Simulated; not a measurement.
# CHGeP at 13 levels of theory: results, times and hardware

CHGeP has 4 atoms, and is taken here as neutral and with spin multiplicity 5, which need not be its ground state. A run at the CCSDT(Q)/cc-pVDZ level (64 basis functions) finished in 85 s, on 1 thread of an Arm Neoverse V2. Every run below took under five minutes.

Neighbour distances: Ge–P 2.23 Å, C–P 1.66 Å, Ge–H 1.55 Å. Single points, run with an electronic-structure code. Settings: cc-pVDZ (64 functions). Each run used 1 thread of an Arm Neoverse V2.

| Method | Energy (hartree) | Correlation energy (hartree) | Dipole (D) | Wall time | Notes |
| --- | --- | --- | --- | --- | --- |
| LDA | −2451.98224 | – | – | 3.2 s | unrestricted |
| PBE | −2456.25719 | – | – | 6.0 s | unrestricted |
| r²SCAN | −2456.72879 | – | 1.18 | 6.0 s | unrestricted; also forces |
| HF | −2454.34192 | – | – | 2.6 s | unrestricted |
| B3LYP | −2456.83543 | – | – | 3.4 s | unrestricted |
| HSE06 | −2456.33224 | – | – | 3.5 s | unrestricted |
| ωB97M-V | −2456.61813 | – | 1.21 | 17 s | unrestricted; also forces |
| B2PLYP | −2456.18033 | – | – | 3.9 s | 20 frozen orbitals; unrestricted |
| MP2 | −2454.56966 | −0.26558 | – | 9.0 s | 20 frozen orbitals; restricted open-shell |
| RPA@PBE | −2454.75466 | −0.47696 | – | 12 s | 20 frozen orbitals; unrestricted |
| CCSD | −2454.61520 | −0.27329 | – | 19 s | 20 frozen orbitals; unrestricted |
| CCSD(T) | −2454.62793 | −0.28601 | – | 25 s | 20 frozen orbitals; unrestricted; also forces |
| CCSDT(Q) | −2454.63226 | −0.29034 | – | 85 s | 20 frozen orbitals; unrestricted |

No ratio to PBE is drawn for the higher levels, because of different settings or searches for a lower state. ⟨S²⟩ of the unrestricted determinant reaches 6.43, against 6.00 for a pure spin state. CCSDT(Q) lies 4.33 millihartree below CCSD(T). The T1 diagnostic reaches 0.059, so coupled cluster is less dependable here than usual.

The CCSDT(Q) run was launched with `dft run in.yaml --threads 1 --pin off --events-out ev --progress --plain --max-ram 2393MiB`.

Each time is the wall time of a single run on a host shared with other jobs, which makes it rough. The times of the program are those of a development build of December 2026. Unless noted, its times include a search for a lower state from other starts. The results hold for the settings shown, and need not be converged.
